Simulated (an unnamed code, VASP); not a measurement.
# How long does r²SCAN take for K3YSb2?

The system is a crystal of composition K3YSb2. A relaxation of cell and atoms at the r²SCAN+rVV10 level (6 atoms, 8×8×8 k mesh) finished in 4.4 min in the unnamed code, on 2 threads of an AMD EPYC 7R13 (Zen 3).

Starting cell: 6 atoms, space group Immm, edges of 10.666 Å, angles of 162.3°, 143.9° and 40.5°, 36.23 Å³ per atom. Relaxation of cell and atoms, computed with the unnamed code. Further output: fields on a grid. Settings: plane waves to 500 eV with PAW; an 8×8×8 k mesh; no spin polarisation. r²SCAN+rVV10 took 4.4 min on 2 threads of an AMD EPYC 7R13 (Zen 3). Result: relaxed volume 37.18 Å³/atom, no gap.

The cell is the same as at the start above. Single point with forces, stress and fields on a grid, run with VASP 6.6.1. Settings: plane waves to 500 eV with PAW (K_sv, Sb, Y_sv); a 6×6×6 k mesh; no spin polarisation; PBEsol, with 1 MPI rank on an AMD EPYC (Zen 5). Result: no gap, pressure 0.0 GPa, largest force 0.008 eV/Å.

The r²SCAN+rVV10 run was launched with `dft run input.yaml --threads 2 --pin off --max-ram 20275MiB --backend cpu --events-out ev --progress --plain --runs-dir out`.

Each time is the wall time of a single run on a shared host, where other jobs can slow it. The unnamed code was a development build of December 2026, and later builds may differ in speed. The results hold for the settings shown, and need not be converged.
